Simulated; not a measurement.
# What r²SCAN and HSE06 cost for Si64C64F

The system is a supercell of composition Si64C64F. A run at the HSE06 level (129 atoms, 1×1×1 shifted k mesh) finished in 48 s, on one NVIDIA H100 GPU and 4 threads of an AMD EPYC 7R13 (Zen 3). Every run below took under a minute.

Cell: 129 atoms, edges of 12.388 Å, angles of 60°, 10.42 Å³ per atom. Single points with forces, computed with an electronic-structure code. Settings: a 1×1×1 shifted k mesh; spin-polarised; total moment held. Each run used one NVIDIA H100 GPU and 4 threads of an AMD EPYC 7R13 (Zen 3).

| Method | Basis | Gap (eV) | Largest force (eV/Å) | Net moment (μB) | Wall time |
| --- | --- | --- | --- | --- | --- |
| r²SCAN | PAW (an earlier set), 500 eV | 0.03 | 0.257 | 1.00 | 4.3 s |
| HSE06 | PAW (an earlier set), 420 eV | 0.22 | 0.319 | 1.00 | 48 s |

No cost ratio is given, since the runs differ in settings. At one k point in this cell, the results of HSE06 may be off.

Times are wall-clock times, each measured once on a host shared with other jobs, which makes it rough. Other jobs may have used the GPU too. The times of the program are those of a development build of December 2026. With spin, its times can include a search for a lower state. Gaps lie between the cell's highest filled and lowest empty level on the k mesh. The results hold for the settings shown, and need not be converged.
